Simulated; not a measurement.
How long does CCSD(T) take for K2H3?

K2H3 has 5 atoms, and is taken here with a charge of −1 and with spin multiplicity 1. A run at the CCSD(T)/def2-TZVPD level (99 basis functions) finished in 18 s, on 4 threads of an Intel Xeon at 2.5 GHz, building on an earlier run.

Neighbour distances: K–K 3.88 Å, K–H 2.44 to 2.89 Å, H–H 0.76 Å. Single points, run with an electronic-structure code. Settings: def2-TZVPD (99 functions). Each one ran with 4 threads of an Intel Xeon at 2.5 GHz.

Method     Energy (hartree)  Correlation energy (hartree)  HOMO–LUMO gap (eV)  Wall time  Notes
PBE-D4     −1201.16393       –                             0.19                3.1 s      no search from other starts; started from an earlier run
r²SCAN-D4  −1201.52030       –                             0.23                6.0 s      no search from other starts; started from an earlier run
PBE0-D4    −1201.25780       –                             0.72                11 s
CCSD(T)    −1200.42566       −0.44633                      –                   18 s       10 frozen orbitals; no search from other starts; started from an earlier run

No ratio to PBE-D4 is drawn for r²SCAN-D4, PBE0-D4 or CCSD(T), because of different settings or a start from an earlier run. The highest filled level lies above zero in at least one run, where the extra charge is then held only by the finite basis.

The CCSD(T) run was launched with:
    dft run in.yaml --threads 4 --pin off --events-out ev --progress --plain --max-ram 3916MiB

Times are wall-clock times, each measured once on a shared host, where other jobs can slow it. The program was a development build of December 2026, and later builds may differ in speed. Unless noted, its times include a search for a lower state from other starts. The results hold for the settings shown, and need not be converged.
